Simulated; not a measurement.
# How long does CCSD(T) take for SiP?

SiP has 2 atoms, and is taken here with a charge of +1 and with spin multiplicity 1. A run at the CCSD(T)/def2-QZVPP level (140 basis functions) finished in 8.5 s, on one NVIDIA H100 GPU and 2 threads of an AMD EPYC 7R13 (Zen 3).

Neighbour distances: Si–P 2.23 Å. The geometry need not be a minimum. Single points, run with an electronic-structure code.

| Method | Basis | Energy (hartree) | Correlation energy (hartree) | Wall time | Hardware | Notes |
| --- | --- | --- | --- | --- | --- | --- |
| PBE | cc-pVDZ (36 functions) | −630.12414 | – | 4.7 s | 1 thread, AMD EPYC 7R13 (Zen 3) | unrestricted |
| r²SCAN | cc-pVDZ (36 functions) | −630.36817 | – | 11 s | 1 thread, AMD EPYC 7R13 (Zen 3) | unrestricted |
| HF | cc-pVDZ (36 functions) | −629.31206 | – | 1.6 s | 1 thread, AMD EPYC 7R13 (Zen 3) | unrestricted |
| B3LYP | cc-pVDZ (36 functions) | −630.46618 | – | 4.8 s | 1 thread, AMD EPYC 7R13 (Zen 3) | unrestricted |
| PBE0 | cc-pVDZ (36 functions) | −630.17472 | – | 4.4 s | 1 thread, AMD EPYC 7R13 (Zen 3) | unrestricted |
| ωB97M-V | cc-pVDZ (36 functions) | −630.39570 | – | 9.5 s | 1 thread, AMD EPYC 7R13 (Zen 3) | unrestricted |
| B2PLYP | cc-pVDZ (36 functions) | −630.17826 | – | 6.0 s | 1 thread, AMD EPYC 7R13 (Zen 3) | 10 frozen orbitals; unrestricted |
| MP2 | cc-pVTZ-DK (68 functions) | −630.88901 | −0.18073 | 1.1 s | 1 thread, AMD EPYC 9R45 (Zen 5) | 10 frozen orbitals; also forces |
| RPA@PBE | cc-pVDZ (36 functions) | −629.57466 | −0.28117 | 6.5 s | 1 thread, AMD EPYC 7R13 (Zen 3) | 10 frozen orbitals; unrestricted |
| MRCISD+Q(8,5) | 6-31G (26 functions) | −629.29499 | – | 0.76 s | 1 thread, Arm Neoverse V1 | frozen core; no search from other starts |
| CCSD(T) | cc-pVDZ (36 functions) | −629.46363 | −0.19444 | 2.6 s | 1 thread, AMD EPYC 7R13 (Zen 3) | 10 frozen orbitals |
| CCSD(T) | def2-QZVPP (140 functions) | −629.54187 | −0.24460 | 8.5 s | 1 × NVIDIA H100 + 2 threads, AMD EPYC 7R13 (Zen 3) | 10 frozen orbitals |
| full CI | cc-pVDZ (36 functions) | −629.47160 | – | 15 s | 1 × NVIDIA H100 + 2 threads, AMD EPYC 7R13 (Zen 3) | 10 frozen orbitals |

No ratio to PBE/cc-pVDZ is drawn for the higher levels, because of different hardware or settings or searches for a lower state. ⟨S²⟩ of the unrestricted determinant reaches 1.02, against 0.00 for a pure spin state.

Another geometry was used too. Neighbour distances: Si–P 1.77 Å. The geometry need not be a minimum. Single points, computed with an electronic-structure code. Settings: 6-31G (26 functions). Hardware for each run: 1 thread of an AMD EPYC 9R45 (Zen 5).

| Method | Energy (hartree) | Correlation energy (hartree) | Wall time | Notes |
| --- | --- | --- | --- | --- |
| PBE | −629.96966 | – | 1.1 s | unrestricted |
| CCSDT(Q) | −629.23633 | −0.16248 | 0.60 s | 10 frozen orbitals |

No cost ratio is given, since the runs differ in settings. ⟨S²⟩ of the unrestricted determinant reaches 0.63, against 0.00 for a pure spin state.

The CCSD(T)/def2-QZVPP run was launched with `dft run in.yaml --threads 2 --pin off --events-out ev --progress --plain --max-ram 24576MiB --backend cuda --devices 0, --max-vram 18GiB`.

Times are wall-clock times, each measured once on a host shared with other jobs, which makes it rough. Other jobs may have used the GPU too. The program was a development build of December 2026, and later builds may differ in speed. Unless noted, its times include a search for a lower state from other starts. The results hold for the settings shown, and need not be converged.
